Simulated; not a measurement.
# The cost of calculations on C2H6OZn

C2H6OZn (SMILES [CH3][Zn][CH2]O) has 10 atoms, and is taken here as neutral and with spin multiplicity 1. A run at the CCSD(T)/def2-TZVPP level (241 basis functions) finished in 2.5 min, on 4 threads of an Arm Neoverse V1. Every run below took under five minutes.

Neighbour distances: Zn–C 1.94 to 1.98 Å, C–O 1.43 Å, O–H 0.96 Å, C–H 1.09 to 1.10 Å. Single points, run with an electronic-structure code. Each one ran with 4 threads of an Arm Neoverse V1.

| Method | Basis | Energy (hartree) | Correlation energy (hartree) | HOMO–LUMO gap (eV) | Dipole (D) | Wall time | Notes |
| --- | --- | --- | --- | --- | --- | --- | --- |
| PBE-D4 | def2-TZVPP (241 functions) | −1934.02299 | – | 3.93 | 1.41 | 2.4 s | also forces |
| r²SCAN-D4 | def2-TZVPP (241 functions) | −1934.37456 | – | 4.52 | 1.47 | 4.9 s | also forces |
| PBE0-D4 | def2-TZVPP (241 functions) | −1934.05028 | – | 5.96 | – | 3.0 s |  |
| ωB97M-V | def2-TZVPP (241 functions) | −1934.30397 | – | 9.52 | 1.58 | 12 s | also forces |
| ωB97X-V | def2-TZVPP (241 functions) | −1934.25626 | – | 10.00 | – | 7.5 s |  |
| B2PLYP | def2-TZVPP (241 functions) | −1934.06868 | – | – | – | 5.5 s | 12 frozen orbitals |
| MP2 | def2-QZVPP (451 functions) | −1933.15606 | −1.19620 | – | – | 18 s | 12 frozen orbitals |
| CCSD(T) | def2-TZVPP (241 functions) | −1933.04585 | −1.13489 | – | – | 2.5 min | 12 frozen orbitals |

On like hardware and at like settings, r²SCAN-D4/def2-TZVPP took about 2.0 times as long as PBE-D4/def2-TZVPP, and ωB97M-V/def2-TZVPP about 4.8 times. No ratio to PBE-D4/def2-TZVPP is drawn for the other higher levels, since the runs differ in settings.

The CCSD(T)/def2-TZVPP run was launched with `dft run in.yaml --threads 4 --pin off --events-out ev --progress --plain --max-ram 10444MiB`.

Times are wall-clock times, each measured once on a host shared with other jobs, which makes it rough. The program was a development build of December 2026, and later builds may differ in speed. Unless noted, its times include a search for a lower state from other starts. The results hold for the settings shown, and need not be converged.
